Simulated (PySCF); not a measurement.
# Timings for C7H9: ωB97X and PBE0

C7H9 (SMILES CC1C=C[CH+]C=C1) has 16 atoms, and is taken here with a charge of +1 and with spin multiplicity 1. An NMR calculation at the PBE0/pcSseg-1 level (164 basis functions) finished in 13 s in PySCF, on 1 thread of an Intel Xeon Platinum 8581C (Emerald Rapids).

Neighbour distances: C–C 1.37 to 1.54 Å, C–H 1.09 to 1.13 Å. NMR calculation, computed with PySCF 2.14.0 (with in-house routines). Settings: pcSseg-1 (164 functions); density fitting. PBE0 took 13 s on 1 thread of an Intel Xeon Platinum 8581C (Emerald Rapids). Result: mean C shielding 49.5 ppm, mean H shielding 25.02 ppm, HOMO–LUMO gap 4.84 eV.

Neighbour distances: C–C 1.37 to 1.54 Å, C–H 1.09 to 1.13 Å. Single point, run with PySCF 2.14.0 (with in-house routines). Settings: def2-TZVP (271 functions); density fitting. ωB97X-D3(BJ) took 20 s on 1 thread of an Intel Xeon Platinum 8375C (Ice Lake). Result: energy −272.09832 hartree, HOMO–LUMO gap 9.06 eV.

Times are wall-clock times, each measured once on a host shared with other jobs, which makes it rough. Results belong to these settings; their convergence is not shown here.
